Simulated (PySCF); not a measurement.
# The cost of calculations on C7H4FNO

C7H4FNO (SMILES Fc1coc2cnccc12) has 14 atoms, and is taken here as neutral and with spin multiplicity 1. An NMR calculation at the PBE0/pcSseg-1 level (190 basis functions) finished in 34 s in PySCF, on 1 thread of an Arm Neoverse V2.

Neighbour distances include: C–F 1.33 Å, C–O 1.35 Å, C–N 1.31 to 1.33 Å, C–C 1.36 to 1.43 Å. NMR calculations, run with PySCF 2.14.0 (with in-house routines). Settings: pcSseg-1 (190 functions); density fitting. Hardware for each run: 1 thread of an Arm Neoverse V2.
- PBE0 (also fields on a grid): 34 s; mean C shielding 45.8 ppm, mean H shielding 23.27 ppm, HOMO–LUMO gap 5.81 eV
- mPW1PW91 (also field gradients): 31 s; mean C shielding 44.8 ppm, mean H shielding 23.33 ppm, HOMO–LUMO gap 5.82 eV

No ratio is drawn from the two times, since the runs differ in settings.

Each time is the wall time of a single run on a host shared with other jobs, which makes it rough. The results hold for the settings shown, and need not be converged.
